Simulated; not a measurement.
# Ga15As16P: results and run times by method

The system is a supercell of composition Ga15As16P with a charge of +1 per cell. A run at the HSE06 level (32 atoms, 1×1×1 shifted k mesh) needed 6.0 min, on 8 threads of an Arm Neoverse V2, building on an earlier run. Every run below took under ten minutes.

Cell: 32 atoms, edges of 9.812 Å, angles of 109.5°, 22.72 Å³ per atom. Single points with forces, computed with an electronic-structure code. Settings: a 1×1×1 shifted k mesh; spin-polarised; total moment held. Each one ran with 8 threads of an Arm Neoverse V2.
- LDA (plane waves to 420 eV with PAW (an earlier set)): 15 s; gap 0.10 eV, largest force 0.043 eV/Å, net moment 1.00 μB
- PBE (plane waves to 550 eV with PAW (an earlier set)): 22 s; gap 0.16 eV, largest force 0.007 eV/Å, net moment 1.00 μB
- r²SCAN (plane waves to 500 eV with PAW (an earlier set)): 30 s; gap 0.31 eV, largest force 0.087 eV/Å, net moment 1.00 μB
- HSE06 (plane waves to 420 eV with PAW (an earlier set); started from an earlier run; also populations, field gradients and analysis of states): 6.0 min; largest force 0.018 eV/Å

No ratio to PBE is drawn for r²SCAN or HSE06, since the runs differ in settings. At one k point in this cell, the results of HSE06 may be off.

The HSE06 run was launched with `dft run input.yaml --threads 8 --pin off --max-ram 19783MiB --backend cpu --events-out ev --progress --plain --runs-dir out`.

Times are wall-clock times, each measured once on a host shared with other jobs, which makes it rough. The times of the program are those of a development build of December 2026. With spin, its times can include a search for a lower state. Gaps lie between the cell's highest filled and lowest empty level on the k mesh. The 1×1×1 mesh is coarse, and a denser one would cost more. The results hold for the settings shown, and need not be converged.
